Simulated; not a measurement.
# How long does r²SCAN take for GaH5OF2?

GaH5OF2 has 9 atoms, and is taken here as neutral and with spin multiplicity 1. A geometry optimisation at the r²SCAN/def2-SVP level (99 basis functions) took 52 s, on 2 threads of an Arm Neoverse V1. Every run below took under a minute.

Neighbour distances at the start: Ga–F 1.79 Å, Ga–H 1.55 Å, F–H 0.91 Å, O–H 0.97 Å. No bond of normal length joins GaH2F, H2O and HF, which come within 2.17 Å. Geometry optimisation, computed with an electronic-structure code. Settings: def2-SVP (99 functions). r²SCAN took 52 s on 2 threads of an Arm Neoverse V1. Result: energy −2202.25045 hartree, dipole 2.70 D.

Neighbour distances at the start: Ga–F 1.80 Å, Ga–H 1.57 Å, F–H 0.92 Å, O–H 0.98 Å. No bond of normal length joins GaH2F, H2O and HF, which come within 2.17 Å. Geometry optimisation, computed with an electronic-structure code. Settings: def2-SVP (99 functions). PBE-D4 took 19 s on 2 threads of an Intel Xeon Platinum 8488C (Sapphire Rapids). Result: energy −2201.81338 hartree, dipole 2.54 D.

The r²SCAN run was launched with `dft run input.yaml --threads 2 --pin off --max-ram 3072MiB --backend cpu --events-out ev --progress --plain --runs-dir out`.

Times are wall-clock times, each measured once on a shared host, where other jobs can slow it. The program was a development build of December 2026, and later builds may differ in speed. Unless noted, its times include a search for a lower state from other starts. Results belong to these settings; their convergence is not shown here.
